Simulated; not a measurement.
# CH2BrO: results and run times by method

CH2BrO (SMILES O[CH+]Br) has 5 atoms, and is taken here with a charge of +1 and with spin multiplicity 1. A run at the CCSD(T)/def2-TZVPP level (138 basis functions) needed 57 s, on 1 thread of an Intel Xeon at 2.5 GHz (Skylake/Cascade Lake). Every run below took under a minute.

Neighbour distances: C–Br 1.78 Å, C–O 1.26 Å, O–H 0.98 Å, C–H 1.10 Å. Single points, computed with an electronic-structure code. Hardware for each run: 1 thread of an Intel Xeon at 2.5 GHz (Skylake/Cascade Lake).

| Method | Basis | Energy (hartree) | Correlation energy (hartree) | HOMO–LUMO gap (eV) | Wall time | Notes |
| --- | --- | --- | --- | --- | --- | --- |
| PBE0 | def2-TZVPD (152 functions) | −2687.97976 | – | 5.98 | 8.4 s | also forces |
| CCSD(T) | def2-TZVPP (138 functions) | −2686.74145 | −0.69489 | – | 57 s | 11 frozen orbitals |

No ratio is drawn from the two times, since the runs differ in settings.

Another geometry was used too. Neighbour distances: C–Br 1.81 Å, C–O 1.25 Å, O–H 0.99 Å, C–H 1.10 Å. Single point, run with an electronic-structure code. Settings: def2-SVP (70 functions); no search from other starts. r²SCAN-D4 took 2.3 s on 1 thread of an Intel Xeon at 2.5 GHz (Skylake/Cascade Lake). Result: energy −2687.88623 hartree.

The CCSD(T)/def2-TZVPP run was launched with `dft run input.yaml --threads 1 --pin off --max-ram 2610MiB --events-out events.jsonl --progress --plain --runs-dir runs`.

Times are wall-clock times, each measured once on a shared host, where other jobs can slow it. The program was a development build of December 2026, and later builds may differ in speed. Unless noted, its times include a search for a lower state from other starts. The results hold for the settings shown, and need not be converged.
